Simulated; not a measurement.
# What PBE and CCSDT(Q) cost for GeN2H

GeN2H has 4 atoms, and is taken here as neutral and with spin multiplicity 4, which need not be its ground state. A run at the CCSDT(Q)/cc-pVDZ level (60 basis functions) took 2.1 min, on 1 thread of an Arm Neoverse V2. Every run below took under five minutes.

Neighbour distances: Ge–N 1.69 to 1.71 Å, N–H 1.02 Å. Single points, run with an electronic-structure code. Settings: cc-pVDZ (60 functions); unrestricted. Each one ran with 1 thread of an Arm Neoverse V2.

| Method | Energy (hartree) | Correlation energy (hartree) | Dipole (D) | Wall time | Notes |
| --- | --- | --- | --- | --- | --- |
| PBE | −2186.38806 | – | – | 9.5 s |  |
| r²SCAN | −2186.75764 | – | 0.98 | 8.0 s | also forces |
| HF | −2184.60360 | – | – | 5.5 s |  |
| B3LYP | −2186.86379 | – | – | 3.7 s |  |
| HSE06 | −2186.42695 | – | – | 3.3 s |  |
| ωB97X-V | −2186.57428 | – | – | 12 s |  |
| B2PLYP | −2186.29498 | – | – | 6.5 s | 16 frozen orbitals |
| RPA@PBE | −2185.14270 | −0.62156 | – | 11 s | 16 frozen orbitals |
| BCCD | −2184.96626 | −0.36266 | – | 11 s | 16 frozen orbitals; no search from other starts; also forces |
| CCSDT(Q) | −2184.99182 | −0.38820 | – | 2.1 min | 16 frozen orbitals |

No ratio to PBE is drawn for the higher levels, because of different settings or searches for a lower state. ⟨S²⟩ of the unrestricted determinant reaches 4.19, against 3.75 for a pure spin state. The T1 diagnostic reaches 0.074, so coupled cluster is less dependable here than usual.

The CCSDT(Q) run was launched with `dft run in.yaml --threads 1 --pin off --events-out ev --progress --plain --max-ram 2393MiB`.

Each time is the wall time of a single run on a host shared with other jobs, which makes it rough. The times of the program are those of a development build of December 2026. Unless noted, its times include a search for a lower state from other starts. The results hold for the settings shown, and need not be converged.
